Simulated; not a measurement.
# Timings for LaSn3: PBE and r²SCAN

The system is a crystal of composition LaSn3. A relaxation of cell and atoms at the r²SCAN level (4 atoms, 10×10×10 k mesh) took 89 s, on 1 thread of an Arm Neoverse V1.

Starting cell: 4 atoms, space group Pm-3m, edges of 4.804 Å, angles of 90°, 27.71 Å³ per atom. Relaxations of cell and atoms, computed with an electronic-structure code. Settings: a 10×10×10 k mesh; no spin polarisation.
- PBE (plane waves to 420 eV with PAW): 38 s on 1 thread of an Intel Xeon Platinum 8375C (Ice Lake); relaxed volume 27.95 Å³/atom, no gap
- r²SCAN (plane waves to 500 eV with PAW): 89 s on 1 thread of an Arm Neoverse V1; relaxed volume 27.62 Å³/atom, no gap

No ratio is drawn from the two times, since the runs differ in hardware and settings.

The r²SCAN run was launched with `dft run input.yaml --threads 1 --pin off --max-ram 2560MiB --backend cpu --events-out ev --progress --plain --runs-dir out`.

Each time is the wall time of a single run on a host shared with other jobs, which makes it rough. The times of the program are those of a development build of December 2026. Results belong to these settings; their convergence is not shown here.
